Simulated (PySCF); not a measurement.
# C7H11O at 2 levels of theory: results, times and hardware

C7H11O (SMILES C=C([O-])CCC1CC1) has 19 atoms, and is taken here with a charge of −1 and with spin multiplicity 1. An NMR calculation at the PBE0/pcSseg-1 level (191 basis functions) finished in 31 s in PySCF, on 1 thread of an Intel Xeon Platinum 8488C (Sapphire Rapids). Every run below took under a minute.

Neighbour distances: C–O 1.27 Å, C–C 1.36 to 1.56 Å, C–H 1.08 to 1.10 Å. NMR calculations, run with PySCF 2.14.0 (with in-house routines). Settings: pcSseg-1 (191 functions); density fitting. Hardware for each run: 1 thread of an Intel Xeon Platinum 8488C (Sapphire Rapids).

| Method | Mean C shielding (ppm) | Mean H shielding (ppm) | HOMO–LUMO gap (eV) | Wall time | Notes |
| --- | --- | --- | --- | --- | --- |
| KT3 | 138.9 | 30.73 | 2.15 | 39 s |  |
| PBE0 | 138.1 | 30.71 | 4.18 | 31 s | also field gradients and a triplet excitation |

No ratio is drawn from the two times, since the runs differ in settings.

Times are wall-clock times, each measured once on a shared host, where other jobs can slow it. Results belong to these settings; their convergence is not shown here.
